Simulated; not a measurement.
# How long does HSE06 take for Cu16Ga16Se31Br?

The system is a supercell of composition Cu16Ga16Se31Br. A run at the HSE06 level (64 atoms, 1×1×1 shifted k mesh) finished in 1.7 min, on one NVIDIA GB200 GPU and 8 threads of an Arm Neoverse V2.

Cell: 64 atoms, edges of 11.140, 11.140 and 11.071 Å, angles of 90°, 21.47 Å³ per atom. Single point with forces, populations and analysis of states, computed with an electronic-structure code. Settings: plane waves to 420 eV with PAW; a 1×1×1 shifted k mesh; spin-polarised; symmetry off. HSE06 took 1.7 min on one NVIDIA GB200 GPU and 8 threads of an Arm Neoverse V2. Result: largest force 0.498 eV/Å.

At one k point in this cell, the results of HSE06 may be off.

Starting cell: 64 atoms, edges of 11.140, 11.140 and 11.071 Å, angles of 90°, 21.47 Å³ per atom. Its atoms' positions may differ from those above. Relaxation of the atoms, computed with an electronic-structure code. Further output: populations. Settings: plane waves to 420 eV with PAW; a 1×1×1 shifted k mesh; spin-polarised; symmetry off. PBEsol took 14 s on one NVIDIA GB200 GPU and 8 threads of an Arm Neoverse V2. Result: gap 0.19 eV, net moment 1.00 μB.

The HSE06 run was launched with `dft run in.yaml --threads 8 --pin off --max-ram 118750MiB --runs-dir r --events-out ev --progress --plain --backend cuda --devices 0, --max-vram 170GiB`.

Each time is the wall time of a single run on a shared host, where other jobs can slow it. Other jobs may have used the GPU too. The program was a development build of December 2026, and later builds may differ in speed. With spin, its times can include a search for a lower state. Gaps lie between the cell's highest filled and lowest empty level on the k mesh. The results hold for the settings shown, and need not be converged.
